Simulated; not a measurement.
# Timings for PdSn: PBEsol and r²SCAN

The system is a crystal of composition PdSn. A run at the r²SCAN level (4 atoms, 9×9×6 k mesh) took 65 s, on 1 thread of an Arm Neoverse V1, building on an earlier run.

Starting cell: 4 atoms, space group P6_3/mmc, edges of 4.155, 4.155 and 5.479 Å, angles of 90°, 90° and 120°, 20.48 Å³ per atom. Relaxation of cell and atoms, computed with an electronic-structure code. Settings: plane waves to 420 eV with PAW; a 12×12×8 k mesh; no spin polarisation. PBEsol took 89 s on 1 thread of an Arm Neoverse V1. Result: relaxed volume 19.74 Å³/atom, no gap.

Another cell: 4 atoms, space group P6_3/mmc, edges of 4.193, 4.193 and 5.357 Å, angles of 90°, 90° and 60°, 20.39 Å³ per atom. Single point with forces, stress, bands on a path, DOS, Bader charges, populations and fields on a grid, computed with an electronic-structure code. Settings: plane waves to 500 eV with PAW; a 9×9×6 k mesh; no spin polarisation; started from an earlier run. r²SCAN took 65 s on 1 thread of an Arm Neoverse V1. Result: no gap, pressure −0.9 GPa.

The r²SCAN run was launched with `dft run input.yaml --threads 1 --pin off --max-ram 2560MiB --backend cpu --events-out ev --progress --plain --runs-dir out`.

Times are wall-clock times, each measured once on a shared host, where other jobs can slow it. The times of the program are those of a development build of December 2026. Results belong to these settings; their convergence is not shown here.
